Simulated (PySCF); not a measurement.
# C3H7BF2OSi at 2 levels of theory: results, times and hardware

C3H7BF2OSi (SMILES FB(F)C1CO[SiH2]C1) has 15 atoms, and is taken here as neutral and with spin multiplicity 1. An NMR calculation at the PBE0/pcSseg-1 level (178 basis functions) finished in 38 s in PySCF, on 1 thread of an Arm Neoverse N1. Every run below took under a minute.

Neighbour distances include: Si–O 1.68 Å, Si–C 1.89 Å, B–F 1.32 Å, C–O 1.41 Å. NMR calculations, computed with PySCF 2.14.0 (with in-house routines). Settings: pcSseg-1 (178 functions); density fitting. Each one ran with 1 thread of an Arm Neoverse N1.

| Method | Mean C shielding (ppm) | Mean H shielding (ppm) | HOMO–LUMO gap (eV) | Wall time | Notes |
| --- | --- | --- | --- | --- | --- |
| CAM-B3LYP | 146.3 | 28.42 | 10.42 | 53 s |  |
| PBE0 | 148.3 | 28.15 | 8.02 | 38 s | continuum solvent, water |

No cost ratio is given, since the runs differ in settings.

Times are wall-clock times, each measured once on a host shared with other jobs, which makes it rough. Results belong to these settings; their convergence is not shown here.
